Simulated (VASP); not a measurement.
# CsLiCr2Te2S3 at 3 levels of theory: results, times and hardware

The system is a crystal of composition CsLiCr2Te2S3. A run at the r²SCAN level (9 atoms, 6×6×4 k mesh) took 15 min in VASP, with 4 MPI ranks on an AMD EPYC 9R45 (Zen 5).

Cell: 9 atoms, space group Cmm2, edges of 5.606, 5.606 and 8.482 Å, angles of 90°, 90° and 119.8°, 25.71 Å³ per atom. Single points with forces, stress and populations, run with VASP 6.6.1. Settings: plane waves to 520 eV with PAW (Cr_pv, Cs_sv, Li_sv, S, Te); a 6×6×4 k mesh; spin-polarised.

| Method | Gap (eV) | Largest force (eV/Å) | Net moment (μB) | Wall time | Hardware | Notes |
| --- | --- | --- | --- | --- | --- | --- |
| PBE | none | 0.005 | 4.00 | 9.3 min | 8 MPI ranks, Intel Xeon Platinum 8559C (Emerald Rapids) | also bands on a path |
| PBEsol | none | 0.317 | 4.00 | 6.7 min | 8 MPI ranks, Intel Xeon Platinum 8559C (Emerald Rapids) | also fields on a grid |
| r²SCAN | none | 0.829 | 5.95 | 15 min | 4 MPI ranks, AMD EPYC 9R45 (Zen 5) |  |

No ratio to PBE is drawn for r²SCAN, since the runs differ in hardware and settings.

The r²SCAN run was launched with `mpirun -np 4 vasp_std > vasp.out`.

Times are wall-clock times, each measured once on a host shared with other jobs, which makes it rough. The results hold for the settings shown, and need not be converged.
